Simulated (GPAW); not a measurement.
# Bi4Se4: results and run times by method

The system is a slab of composition Bi4Se4. A run at the r²SCAN level (8 atoms, 6×6×1 k mesh) needed 30 min in GPAW, on 1 thread of an Arm Neoverse V2.

Cell: 8 atoms, edges of 4.255, 4.255 and 29.838 Å, angles of 90°, 90° and 87.2°. Single points with forces, computed with GPAW 26.7.0. Settings: plane waves to 450 eV with PAW; a 6×6×1 k mesh; no spin polarisation. Each run used 1 thread of an Arm Neoverse V2.
- PBE: 7.7 min; no gap, largest force 0.669 eV/Å
- r²SCAN: 30 min; no gap, largest force 0.679 eV/Å

At the same numerical settings on the same kind of machine, r²SCAN took about 3.9 times as long as PBE. The forces show that the atoms are well away from equilibrium.

The r²SCAN run was launched with `OMP_NUM_THREADS=1 python run.py`.

Times are wall-clock times, each measured once on a host shared with other jobs, which makes it rough. The results hold for the settings shown, and need not be converged.
